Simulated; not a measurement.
# Timings for GaAl15N16: PBE, HSE06 and more

The system is a supercell of composition GaAl15N16 with a charge of −1 per cell. A run at the HSE06 level (32 atoms, 1×1×1 shifted k mesh) needed 16 s, on 8 threads of an Intel Xeon 6975P-C (Granite Rapids), building on an earlier run. Every run below took under a minute.

Cell: 32 atoms, edges of 6.260, 6.260 and 10.035 Å, angles of 90°, 90° and 120°, 10.64 Å³ per atom. Single points with forces, computed with an electronic-structure code. Settings: a 1×1×1 shifted k mesh; spin-polarised; total moment held. Each one ran with 8 threads of an Intel Xeon 6975P-C (Granite Rapids).
- LDA (plane waves to 420 eV with PAW (an earlier set)): 1.8 s; gap 0.15 eV, largest force 0.222 eV/Å, net moment 1.00 μB
- PBE (plane waves to 550 eV with PAW (an earlier set)): 2.4 s; gap 0.36 eV, largest force 0.017 eV/Å, net moment 1.00 μB
- r²SCAN (plane waves to 500 eV with PAW (an earlier set)): 3.9 s; gap 0.36 eV, largest force 0.098 eV/Å, net moment 1.00 μB
- HSE06 (plane waves to 420 eV with PAW (an earlier set); started from an earlier run; also populations, field gradients and analysis of states): 16 s; gap 0.79 eV, largest force 0.153 eV/Å, net moment 1.00 μB

No ratio to PBE is drawn for r²SCAN or HSE06, since the runs differ in settings. From LDA to HSE06 the gap goes from 0.15 to 0.79 eV. At one k point in this cell, the results of HSE06 may be off.

The HSE06 run was launched with `dft run input.yaml --threads 8 --pin off --max-ram 18841MiB --backend cpu --events-out ev --progress --plain --runs-dir out`.

Times are wall-clock times, each measured once on a host shared with other jobs, which makes it rough. The times of the program are those of a development build of December 2026. With spin, its times can include a search for a lower state. Gaps lie between the cell's highest filled and lowest empty level on the k mesh. The 1×1×1 mesh is coarse, and a denser one would cost more. Results belong to these settings; their convergence is not shown here.
